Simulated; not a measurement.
# How long does CCSD(T) take for C2H7FSi2?

C2H7FSi2 has 12 atoms, and is taken here as neutral and with spin multiplicity 1. A run at the CCSD(T)/def2-TZVPP level (275 basis functions) needed 3.5 min, on 4 threads of an Arm Neoverse V2. Every run below took under five minutes.

Neighbour distances include: Si–Si 2.50 Å, Si–C 1.82 to 1.96 Å, C–F 1.39 Å, Si–H 1.48 to 1.77 Å. Single points, computed with an electronic-structure code. Hardware for each run: 4 threads of an Arm Neoverse V2.

| Method | Basis | Energy (hartree) | Correlation energy (hartree) | HOMO–LUMO gap (eV) | Dipole (D) | Wall time | Notes |
| --- | --- | --- | --- | --- | --- | --- | --- |
| BLYP-D4 | def2-TZVPP (275 functions) | −759.24548 | – | 3.54 | – | 2.7 s |  |
| revPBE-D4 | def2-TZVPP (275 functions) | −759.13910 | – | 3.55 | – | 2.7 s |  |
| B97M-V | def2-TZVPP (275 functions) | −759.10757 | – | 3.94 | – | 11 s |  |
| r²SCAN-D4 | def2-TZVPP (275 functions) | −759.14308 | – | 3.88 | 0.47 | 6.0 s | also forces |
| HSE06-D4 | def2-TZVPP (275 functions) | −758.83435 | – | 4.55 | – | 4.1 s |  |
| PBE0-D4 | def2-TZVPP (275 functions) | −758.85704 | – | 5.31 | – | 3.8 s |  |
| r²SCANh-D4 | def2-TZVPP (275 functions) | −759.13108 | – | 4.54 | – | 6.5 s |  |
| B2PLYP | def2-TZVPP (275 functions) | −758.90903 | – | – | – | 7.5 s | 13 frozen orbitals |
| MP2 | def2-QZVPP (521 functions) | −758.06265 | −0.90154 | – | – | 29 s | 13 frozen orbitals |
| RPA@PBE | def2-TZVPP (275 functions) | −758.48950 | −1.42114 | – | – | 6.5 s | 13 frozen orbitals |
| CCSD(T) | def2-TZVPP (275 functions) | −758.06214 | −0.92659 | – | – | 3.5 min | 13 frozen orbitals |

On like hardware and at like settings, B2PLYP/def2-TZVPP took about 2.8 times as long as BLYP-D4/def2-TZVPP, RPA@PBE/def2-TZVPP about 2.4 times and CCSD(T)/def2-TZVPP about 77 times. No ratio to BLYP-D4/def2-TZVPP is drawn for r²SCAN-D4/def2-TZVPP or MP2/def2-QZVPP, since the runs differ in settings.

The CCSD(T)/def2-TZVPP run was launched with `dft run in.yaml --threads 4 --pin off --events-out ev --progress --plain --max-ram 10444MiB`.

Times are wall-clock times, each measured once on a shared host, where other jobs can slow it. The times of the program are those of a development build of December 2026. Unless noted, its times include a search for a lower state from other starts. The results hold for the settings shown, and need not be converged.
